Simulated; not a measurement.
How long does CCSD(T) take for CFS2?

CFS2 (SMILES FC(=S)[S-]) has 4 atoms, and is taken here with a charge of −1 and with spin multiplicity 3, which need not be its ground state. A run at the CCSD(T)/def2-SVPD level (97 basis functions) took 34 s, on 1 thread of an AMD EPYC 7R43 (Zen 3).

Neighbour distances: C–S 1.73 Å, C–F 1.38 Å. Single points, run with an electronic-structure code. Settings: unrestricted. Each run used 1 thread of an AMD EPYC 7R43 (Zen 3).

Method   Basis                        Energy (hartree)  Correlation energy (hartree)  Wall time  Notes
MP2      def2-TZVPPD (179 functions)  −933.15407        −0.73251                      41 s       12 frozen orbitals
CCSD(T)  def2-SVPD (97 functions)     −932.63432        −0.63946                      34 s       12 frozen orbitals

No cost ratio is given, since the runs differ in settings.

Another geometry was used too. Neighbour distances: C–S 1.67 Å, C–F 1.38 Å. Single point, run with an electronic-structure code. Settings: def2-TZVPD (169 functions); unrestricted. PBE0 took 38 s on 1 thread of an AMD EPYC 7R43 (Zen 3). Result: energy −933.97395 hartree.

The CCSD(T)/def2-SVPD run was launched with:
    dft run input.yaml --threads 1 --pin off --max-ram 2610MiB --events-out events.jsonl --progress --plain --runs-dir runs

Times are wall-clock times, each measured once on a host shared with other jobs, which makes it rough. The times of the program are those of a development build of December 2026. Unless noted, its times include a search for a lower state from other starts. Results belong to these settings; their convergence is not shown here.
